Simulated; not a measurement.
# The cost of calculations on GaSi2H3

GaSi2H3 has 6 atoms, and is taken here as neutral and with spin multiplicity 1. A run at the r²SCAN-D4/def2-SVP level (83 basis functions) took 6.6 s, on 1 thread of an AMD EPYC (Zen 3). Every run below took under ten seconds.

Neighbour distances: Ga–Si 2.40 to 2.44 Å, Si–H 1.55 to 1.58 Å. Single points, run with an electronic-structure code. Hardware for each run: 1 thread of an AMD EPYC (Zen 3).
- r²SCAN-D4 (def2-SVP, 83 functions; no search from other starts): 6.6 s; energy −2505.02674 hartree, HOMO–LUMO gap 0.60 eV
- HF (STO-3G, 39 functions): 3.3 s; energy −2473.62095 hartree

No ratio is drawn from the two times, since the runs differ in settings.

The r²SCAN-D4/def2-SVP run was launched with `dft run input.yaml --threads 1 --pin off --max-ram 2610MiB --events-out events.jsonl --progress --plain --runs-dir runs`.

Each time is the wall time of a single run on a host shared with other jobs, which makes it rough. The times of the program are those of a development build of December 2026. Unless noted, its times include a search for a lower state from other starts. The results hold for the settings shown, and need not be converged.
